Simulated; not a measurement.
# The cost of calculations on NbAl11N12

The system is a supercell of composition NbAl11N12 with a charge of +2 per cell. A run at the HSE06 level (24 atoms, 1×1×1 shifted k mesh) finished in 4.1 s, on one NVIDIA H100 GPU and 4 threads of an AMD EPYC 7R13 (Zen 3). Every run below took under ten seconds.

Cell: 24 atoms, edges of 6.191, 6.191 and 9.287 Å, angles of 60°, 10.49 Å³ per atom. Single points with forces, populations and analysis of states, computed with an electronic-structure code. Settings: a 1×1×1 shifted k mesh; no spin polarisation; symmetry off.
- r²SCAN (plane waves to 500 eV with PAW): 5.8 s on 4 threads of an AMD EPYC 7R13 (Zen 3); gap 3.80 eV, largest force 0.198 eV/Å
- HSE06 (plane waves to 420 eV with PAW): 4.1 s on one NVIDIA H100 GPU and 4 threads of an AMD EPYC 7R13 (Zen 3); gap 4.77 eV, largest force 0.205 eV/Å

No ratio is drawn from the two times, since the runs differ in hardware and settings.

The HSE06 run was launched with `dft run in.yaml --threads 4 --pin off --max-ram 42750MiB --runs-dir r --events-out ev --progress --plain --backend cuda --devices 0, --max-vram 37GiB`.

Each time is the wall time of a single run on a host shared with other jobs, which makes it rough. Other jobs may have used the GPU too. The times of the program are those of a development build of December 2026. Gaps lie between the cell's highest filled and lowest empty level on the k mesh. The 1×1×1 mesh is coarse, and a denser one would cost more. Results belong to these settings; their convergence is not shown here.
